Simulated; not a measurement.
# Timings for MoSi4: PBE, CCSD(T) and more

MoSi4 has 5 atoms, and is taken here with a charge of −1 and with spin multiplicity 2. A run at the CCSD(T)/def2-SVPD level (130 basis functions) took 45 s, on 4 threads of an Arm Neoverse V2, building on an earlier run. Every run below took under a minute.

Neighbour distances: Mo–Si 2.37 to 2.50 Å, Si–Si 2.29 to 2.31 Å. Single points, run with an electronic-structure code. Settings: unrestricted; no search from other starts; core potential; started from an earlier run. Each run used 4 threads of an Arm Neoverse V2.

| Method | Basis | Energy (hartree) | Correlation energy (hartree) | Wall time | Notes |
| --- | --- | --- | --- | --- | --- |
| PBE-D4 | def2-TZVPD (212 functions) | −1225.68373 | – | 7.5 s | also forces |
| revPBE-D4 | def2-TZVPD (212 functions) | −1226.07156 | – | 7.0 s |  |
| r²SCAN-D4 | def2-TZVPD (212 functions) | −1226.14257 | – | 16 s |  |
| B3LYP-D4 | def2-TZVPD (212 functions) | −1226.29544 | – | 13 s |  |
| PBE0-D4 | def2-TZVPD (212 functions) | −1225.71606 | – | 15 s |  |
| r²SCANh-D4 | def2-TZVPD (212 functions) | −1226.10796 | – | 38 s |  |
| MP2 | def2-TZVPD (212 functions) | −1224.04378 | −0.84070 | 7.0 s | 20 frozen orbitals |
| CCSD(T) | def2-SVPD (130 functions) | −1223.58039 | −0.79397 | 45 s | 20 frozen orbitals |

No ratio to PBE-D4/def2-TZVPD is drawn for the higher levels, since the runs differ in settings. ⟨S²⟩ of the unrestricted determinant reaches 3.25, against 0.75 for a pure spin state. The T1 diagnostic reaches 0.080, so coupled cluster is less dependable here than usual.

The CCSD(T)/def2-SVPD run was launched with `dft run in.yaml --threads 4 --pin off --events-out ev --progress --plain --max-ram 4787MiB`.

Times are wall-clock times, each measured once on a shared host, where other jobs can slow it. The times of the program are those of a development build of December 2026. Results belong to these settings; their convergence is not shown here.
